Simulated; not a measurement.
# TiH2O at 10 levels of theory: results, times and hardware

TiH2O has 4 atoms, and is taken here with a charge of +1 and with spin multiplicity 2. A run at the CCSD(T)/def2-SVP level (55 basis functions) finished in 77 s, on 1 thread of an Intel Xeon 6975P-C (Granite Rapids). Every run below took under five minutes.

Neighbour distances: Ti–O 2.04 Å, O–H 0.98 Å. Single points, run with an electronic-structure code. Settings: def2-SVP (55 functions). Each one ran with 1 thread of an Intel Xeon 6975P-C (Granite Rapids).

| Method | Energy (hartree) | Correlation energy (hartree) | Wall time | Notes |
| --- | --- | --- | --- | --- |
| LDA | −922.77479 | – | 15 s | unrestricted |
| PBE | −925.08156 | – | 42 s | unrestricted |
| r²SCAN | −925.32550 | – | 2.2 min | unrestricted |
| HF | −924.06387 | – | 7.0 s | unrestricted |
| B3LYP | −925.41883 | – | 24 s | unrestricted |
| PBE0 | −925.11879 | – | 36 s | unrestricted |
| ωB97M-V | −925.31973 | – | 53 s | unrestricted |
| B2PLYP | −925.08756 | – | 27 s | 10 frozen orbitals; unrestricted |
| RPA@PBE | −924.41664 | −0.41206 | 70 s | 10 frozen orbitals; unrestricted |
| CCSD(T) | −924.28627 | −0.28156 | 77 s | 10 frozen orbitals; restricted open-shell |

No ratio to PBE is drawn for the higher levels, because of different settings or searches for a lower state. ⟨S²⟩ of the unrestricted determinant reaches 1.75, against 0.75 for a pure spin state. The T1 diagnostic reaches 0.073, so coupled cluster is less dependable here than usual.

The CCSD(T) run was launched with `dft run in.yaml --threads 1 --pin off --events-out ev --progress --plain --max-ram 2393MiB`.

Each time is the wall time of a single run on a shared host, where other jobs can slow it. The times of the program are those of a development build of December 2026. Unless noted, its times include a search for a lower state from other starts. Results belong to these settings; their convergence is not shown here.
